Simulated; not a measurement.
# What PBE and CCSDT(Q) cost for GaPHS

GaPHS has 4 atoms, and is taken here with a charge of +1 and with spin multiplicity 3, which need not be its ground state. A run at the CCSDT(Q)/cc-pVDZ level (68 basis functions) needed 75 s, on 1 thread of an Arm Neoverse V1. Every run below took under five minutes.

Neighbour distances: Ga–P 2.46 Å, P–S 2.08 Å, S–H 1.35 Å. Single points, run with an electronic-structure code. Settings: cc-pVDZ (68 functions); unrestricted. Hardware for each run: 1 thread of an Arm Neoverse V1.

| Method | Energy (hartree) | Correlation energy (hartree) | Wall time | Notes |
| --- | --- | --- | --- | --- |
| BLYP | −2664.76450 | – | 6.0 s |  |
| PBE | −2664.06986 | – | 3.0 s |  |
| r²SCAN | −2664.61393 | – | 9.0 s | also forces |
| HF | −2661.82650 | – | 1.7 s |  |
| B3LYP | −2664.76978 | – | 4.7 s |  |
| PBE0 | −2664.16439 | – | 6.0 s | also forces |
| ωB97X-V | −2664.37731 | – | 18 s |  |
| B2PLYP | −2663.99858 | – | 6.0 s | 24 frozen orbitals |
| RPA@PBE | −2662.25536 | −0.47124 | 6.0 s | 24 frozen orbitals |
| CCSD(T) | −2662.13043 | −0.30393 | 16 s | 24 frozen orbitals; also forces |
| CCSDT(Q) | −2662.13296 | −0.30646 | 75 s | 24 frozen orbitals |

No ratio to PBE is drawn for the higher levels, because of different settings or searches for a lower state. CCSDT(Q) lies 2.53 millihartree below CCSD(T).

The CCSDT(Q) run was launched with `dft run in.yaml --threads 1 --pin off --events-out ev --progress --plain --max-ram 2393MiB`.

Times are wall-clock times, each measured once on a host shared with other jobs, which makes it rough. The program was a development build of December 2026, and later builds may differ in speed. Unless noted, its times include a search for a lower state from other starts. The results hold for the settings shown, and need not be converged.
